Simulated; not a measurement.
# How long does CAM-B3LYP take for CH6N2SSn?

CH6N2SSn has 11 atoms, and is taken here with a charge of +1 and with spin multiplicity 2. A run at the CAM-B3LYP-D4/def2-mTZVP level (133 basis functions) finished in 24 s, on 4 threads of an Arm Neoverse V1. Every run below took under a minute.

Neighbour distances include: Sn–S 2.50 Å, Sn–N 2.07 to 2.39 Å, C–N 1.26 Å, S–H 1.34 Å. Single points with forces, run with an electronic-structure code. Settings: unrestricted; core potential. Hardware for each run: 4 threads of an Arm Neoverse V1.

| Method | Basis | Energy (hartree) | Wall time |
| --- | --- | --- | --- |
| wPBEh | def2-mTZVPP (160 functions) | −763.24520 | 12 s |
| CAM-B3LYP-D4 | def2-mTZVP (133 functions) | −763.43059 | 24 s |

No cost ratio is given, since the runs differ in settings.

The CAM-B3LYP-D4/def2-mTZVP run was launched with `dft run in.yaml --threads 4 --pin off --events-out ev --progress --plain --max-ram 10444MiB`.

Each time is the wall time of a single run on a shared host, where other jobs can slow it. The times of the program are those of a development build of December 2026. Unless noted, its times include a search for a lower state from other starts. Results belong to these settings; their convergence is not shown here.
